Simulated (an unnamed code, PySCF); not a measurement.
# C5H7OPS at 4 levels of theory: results, times and hardware

C5H7OPS (SMILES CSc1oc(C)cp1) has 15 atoms, and is taken here as neutral and with spin multiplicity 1. A run at the CCSD(T)/def2-SVP level (155 basis functions) finished in 46 s in the unnamed code, on 4 threads of an Arm Neoverse V1.

Neighbour distances include: C–S 1.75 to 1.83 Å, C–P 1.73 to 1.79 Å, C–O 1.36 Å, C–C 1.36 to 1.49 Å. Single points, run with the unnamed code. Hardware for each run: 4 threads of an Arm Neoverse V1.
- MP2 (def2-TZVPP, 368 functions; 16 frozen orbitals): 16 s; energy −1008.01378 hartree, correlation energy −1.37885 hartree
- CCSD(T) (def2-SVP, 155 functions; 16 frozen orbitals): 46 s; energy −1007.28702 hartree, correlation energy −1.21594 hartree

No ratio is drawn from the two times, since the runs differ in settings.

Another geometry was used too. Neighbour distances include: C–S 1.75 to 1.81 Å, C–P 1.73 to 1.77 Å, C–O 1.34 to 1.35 Å, C–C 1.36 to 1.49 Å. NMR calculation with field gradients and fields on a grid, run with PySCF 2.14.0 (with in-house routines). Settings: pcSseg-1 (185 functions); density fitting; PBE0. Result: mean C shielding 79.4 ppm, mean H shielding 28.57 ppm, HOMO–LUMO gap 5.18 eV.

Another geometry was used too. Neighbour distances include: C–S 1.75 to 1.82 Å, C–P 1.73 to 1.77 Å, C–O 1.34 to 1.35 Å, C–C 1.35 to 1.49 Å. Single point, run with the unnamed code. Settings: def2-SVP (155 functions); no search from other starts. r²SCAN-D4 took 2.4 s on 4 threads of an Arm Neoverse V1. Result: energy −1008.86081 hartree.

The CCSD(T)/def2-SVP run was launched with `dft run input.yaml --threads 4 --pin off --max-ram 7830MiB --events-out events.jsonl --progress --plain --runs-dir runs`.

Times are wall-clock times, each measured once on a host shared with other jobs, which makes it rough. The times of the unnamed code are those of a development build of December 2026. Unless noted, its times include a search for a lower state from other starts. Results belong to these settings; their convergence is not shown here.
